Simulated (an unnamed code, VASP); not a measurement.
# Timings for LaAl3N4: PBE, HSE06 and more

The system is a crystal of composition LaAl3N4. A run at the HSE06 level (8 atoms, 6×6×2 k mesh) finished in 60 s in the unnamed code, on 4 threads of an Arm Neoverse V2.

Cell: 8 atoms, space group P3m1, edges of 3.268, 3.268 and 10.962 Å, angles of 90°, 90° and 120°, 12.68 Å³ per atom. Single points with forces, stress and bands on a path, computed with the unnamed code. Settings: no spin polarisation. Each one ran with 4 threads of an Arm Neoverse V2.

| Method | Basis | k mesh | Gap (eV) | Pressure (GPa) | Largest force (eV/Å) | Wall time | Notes |
| --- | --- | --- | --- | --- | --- | --- | --- |
| PBE | PAW, 420 eV | 12×12×2 | 1.03 | 3.1 | 0.169 | 5.1 s | also fields on a grid |
| r²SCAN | PAW, 500 eV | 12×12×2 | 1.40 | 0.0 | 0.001 | 6.5 s |  |
| HSE06 | PAW, 420 eV | 6×6×2 | 2.07 | −0.7 | 0.367 | 60 s | also fields on a grid |
| PBE0 | PAW, 420 eV | 6×6×2 | 2.75 | −0.7 | 0.378 | 60 s | also fields on a grid |

No ratio to PBE is drawn for r²SCAN, HSE06 or PBE0, since the runs differ in settings.

Starting cell: 8 atoms, space group P3m1, edges of 3.294, 3.294 and 11.010 Å, angles of 90°, 90° and 120°, 12.93 Å³ per atom. Relaxation of cell and atoms, run with VASP 6.6.1. Settings: plane waves to 600 eV with PAW (Al, La, N); a 12×12×2 k mesh; no spin polarisation; r²SCAN. Result: relaxed volume 12.65 Å³/atom, gap 1.41 eV.

The HSE06 run was launched with `dft run input.yaml --threads 4 --pin off --max-ram 6451MiB --backend cpu --events-out ev --progress --plain --runs-dir out`.

Times are wall-clock times, each measured once on a host shared with other jobs, which makes it rough. The times of the unnamed code are those of a development build of December 2026. Gaps are read on the k mesh, which can miss the band edges. The results hold for the settings shown, and need not be converged.
